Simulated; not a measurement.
# Si2Te3: results and run times by method

Si2Te3 has 5 atoms, and is taken here as neutral and with spin multiplicity 1. A run at the CCSD(T)/def2-SVP level (114 basis functions) finished in 15 s, on 4 threads of an Arm Neoverse V2, building on an earlier run. Every run below took under a minute.

Neighbour distances: Te–Te 2.77 Å, Si–Te 2.59 to 2.78 Å. Single points, run with an electronic-structure code. Settings: no search from other starts; core potential; started from an earlier run. Each one ran with 4 threads of an Arm Neoverse V2.
- LDA (def2-TZVP, 224 functions): 1.6 s; energy −1379.75105 hartree, HOMO–LUMO gap 1.25 eV
- revPBE-D4 (def2-TZVP, 224 functions): 2.7 s; energy −1383.23341 hartree, HOMO–LUMO gap 1.32 eV
- r²SCAN-D4 (def2-TZVP, 224 functions): 6.5 s; energy −1383.43990 hartree, HOMO–LUMO gap 1.48 eV
- PBE0-D4 (def2-TZVP, 224 functions): 6.5 s; energy −1382.98513 hartree, HOMO–LUMO gap 2.80 eV
- CCSD(T) (def2-SVP, 114 functions; 22 frozen orbitals): 15 s; energy −1379.29395 hartree, correlation energy −0.58915 hartree

No ratio to LDA/def2-TZVP is drawn for r²SCAN-D4/def2-TZVP, PBE0-D4/def2-TZVP or CCSD(T)/def2-SVP, because of different settings or a start from an earlier run.

The CCSD(T)/def2-SVP run was launched with `dft run in.yaml --threads 4 --pin off --events-out ev --progress --plain --max-ram 4787MiB`.

Each time is the wall time of a single run on a shared host, where other jobs can slow it. The times of the program are those of a development build of December 2026. The results hold for the settings shown, and need not be converged.
